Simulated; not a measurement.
How long does CCSDT(Q) take for CHBP?

CHBP has 4 atoms, and is taken here as neutral and with spin multiplicity 6, which need not be its ground state. A run at the CCSDT(Q)/cc-pVDZ level (51 basis functions) took 55 s, on 1 thread of an Arm Neoverse V1. Every run below took under a minute.

Neighbour distances: B–P 1.82 Å, B–C 1.39 Å, C–H 1.07 Å. Single points, run with an electronic-structure code. Each run used 1 thread of an Arm Neoverse V1.

Method            Basis                   Energy (hartree)  Correlation energy (hartree)  Wall time  Notes
PBE               cc-pVDZ (51 functions)  −404.29045        –                             6.5 s      unrestricted
r²SCAN            cc-pVDZ (51 functions)  −404.48487        –                             12 s       unrestricted
HF                cc-pVDZ (51 functions)  −403.60614        –                             1.6 s      unrestricted
B3LYP             cc-pVDZ (51 functions)  −404.56292        –                             2.6 s      unrestricted
PBE0              cc-pVDZ (51 functions)  −404.33855        –                             1.6 s      unrestricted
ωB97M-V           cc-pVDZ (51 functions)  −404.49234        –                             6.5 s      unrestricted
B2PLYP            cc-pVDZ (51 functions)  −404.33671        –                             1.8 s      7 frozen orbitals; unrestricted
RPA@PBE           cc-pVDZ (51 functions)  −403.99714        −0.40872                      9.0 s      7 frozen orbitals; unrestricted
SC-NEVPT2(13,11)  cc-pVDZ (51 functions)  −403.80708        –                             25 s       frozen core; restricted open-shell
CCSD(T)           cc-pVDZ (51 functions)  −403.86065        −0.25451                      8.0 s      7 frozen orbitals; unrestricted
CCSDT             STO-3G (20 functions)   −399.02167        −0.08627                      1.9 s      7 frozen orbitals; restricted open-shell
CCSDT(Q)          cc-pVDZ (51 functions)  −403.86252        −0.25638                      55 s       7 frozen orbitals; unrestricted

No ratio to PBE/cc-pVDZ is drawn for the higher levels, because of different settings or searches for a lower state. CCSDT(Q)/cc-pVDZ lies 1.87 millihartree below CCSD(T)/cc-pVDZ.

The CCSDT(Q)/cc-pVDZ run was launched with:
    dft run in.yaml --threads 1 --pin off --events-out ev --progress --plain --max-ram 2393MiB

Each time is the wall time of a single run on a shared host, where other jobs can slow it. The program was a development build of December 2026, and later builds may differ in speed. Unless noted, its times include a search for a lower state from other starts. Results belong to these settings; their convergence is not shown here.
